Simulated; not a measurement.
# What HF and r²SCAN cost for CCuNaS

CCuNaS has 4 atoms, and is taken here as neutral and with spin multiplicity 1. A run at the r²SCAN-D4/def2-SVP level (78 basis functions) needed 4.2 s, on 1 thread of an Arm Neoverse V1. Every run below took under ten seconds.

Neighbour distances include: Cu–S 2.17 Å, Cu–C 1.84 Å, Na–S 3.09 Å, C–S 1.71 Å. Single points, computed with an electronic-structure code. Hardware for each run: 1 thread of an Arm Neoverse V1.
- r²SCAN-D4 (def2-SVP, 78 functions; no search from other starts): 4.2 s; energy −2238.46830 hartree
- HF (STO-3G, 41 functions): 1.6 s; energy −2210.70701 hartree

No ratio is drawn from the two times, since the runs differ in settings.

The r²SCAN-D4/def2-SVP run was launched with `dft run input.yaml --threads 1 --pin off --max-ram 2610MiB --events-out events.jsonl --progress --plain --runs-dir runs`.

Times are wall-clock times, each measured once on a shared host, where other jobs can slow it. The times of the program are those of a development build of December 2026. Unless noted, its times include a search for a lower state from other starts. The results hold for the settings shown, and need not be converged.
